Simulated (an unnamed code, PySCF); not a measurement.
Timings for C3H11GeNO: r²SCAN, CCSD(T) and more

C3H11GeNO (SMILES CC(C)[O][GeH2][NH2]) has 17 atoms, and is taken here as neutral and with spin multiplicity 1. A run at the CCSD(T)/def2-SVP level (157 basis functions) took 59 s in the unnamed code, on 4 threads of an Arm Neoverse V1.

Neighbour distances include: Ge–O 1.80 Å, Ge–N 1.83 Å, C–O 1.42 Å, C–C 1.53 Å. Single points, computed with the unnamed code. Each one ran with 4 threads of an Arm Neoverse V1.

Method   Basis                       Energy (hartree)  Correlation energy (hartree)  Wall time  Notes
MP2      def2-TZVPP (357 functions)  −2326.06603       −1.24276                      12 s       14 frozen orbitals
CCSD(T)  def2-SVP (157 functions)    −2325.38127       −1.11439                      59 s       14 frozen orbitals

No ratio is drawn from the two times, since the runs differ in settings.

Another geometry was used too. Neighbour distances include: Ge–O 1.74 Å, Ge–N 1.80 Å, C–O 1.41 Å, C–C 1.53 Å. TDDFT calculation with polarisability and fields on a grid, computed with PySCF 2.14.0 (with in-house routines). Settings: def2-SVPD (229 functions); density fitting; PBE0 (6 singlets and 2 triplets). Result: lowest singlet excitation 6.15 eV, HOMO–LUMO gap 7.55 eV.

Another geometry was used too. Neighbour distances include: Ge–O 1.76 Å, Ge–N 1.80 Å, C–O 1.41 Å, C–C 1.52 to 1.53 Å. Single point, run with the unnamed code. Settings: def2-SVP (157 functions); no search from other starts. r²SCAN-D4 took 2.6 s on 4 threads of an Arm Neoverse V1. Result: energy −2327.34477 hartree.

The CCSD(T)/def2-SVP run was launched with:
    dft run input.yaml --threads 4 --pin off --max-ram 7830MiB --events-out events.jsonl --progress --plain --runs-dir runs

Times are wall-clock times, each measured once on a shared host, where other jobs can slow it. The unnamed code was a development build of December 2026, and later builds may differ in speed. Unless noted, its times include a search for a lower state from other starts. The results hold for the settings shown, and need not be converged.
